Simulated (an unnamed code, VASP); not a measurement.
The cost of calculations on K2SrS2

The system is a crystal of composition K2SrS2. A relaxation of cell and atoms at the r²SCAN+rVV10 level (10 atoms, 4×4×4 k mesh) finished in 1.8 min in the unnamed code, on 4 threads of an Arm Neoverse V2.

Starting cell: 10 atoms, space group Ibam, edges of 8.019 Å, angles of 121.7°, 84.8° and 124.4°, 34.58 Å³ per atom. Relaxation of cell and atoms, run with the unnamed code. Further output: fields on a grid. Settings: plane waves to 500 eV with PAW; a 4×4×4 k mesh; no spin polarisation. r²SCAN+rVV10 took 1.8 min on 4 threads of an Arm Neoverse V2. Result: relaxed volume 34.71 Å³/atom, gap 2.79 eV.

The cell is the same as at the start above. Single point with forces and stress, run with VASP 6.6.1. Settings: plane waves to 500 eV with PAW (K_sv, S, Sr_sv); a 4×4×4 k mesh; no spin polarisation; PBEsol. Result: gap 2.32 eV, pressure 0.1 GPa, largest force 0.022 eV/Å.

The r²SCAN+rVV10 run was launched with:
    dft run input.yaml --threads 4 --pin off --max-ram 4608MiB --backend cpu --events-out ev --progress --plain --runs-dir out

Each time is the wall time of a single run on a shared host, where other jobs can slow it. The unnamed code was a development build of December 2026, and later builds may differ in speed. Gaps are read on the k mesh, which can miss the band edges. The results hold for the settings shown, and need not be converged.
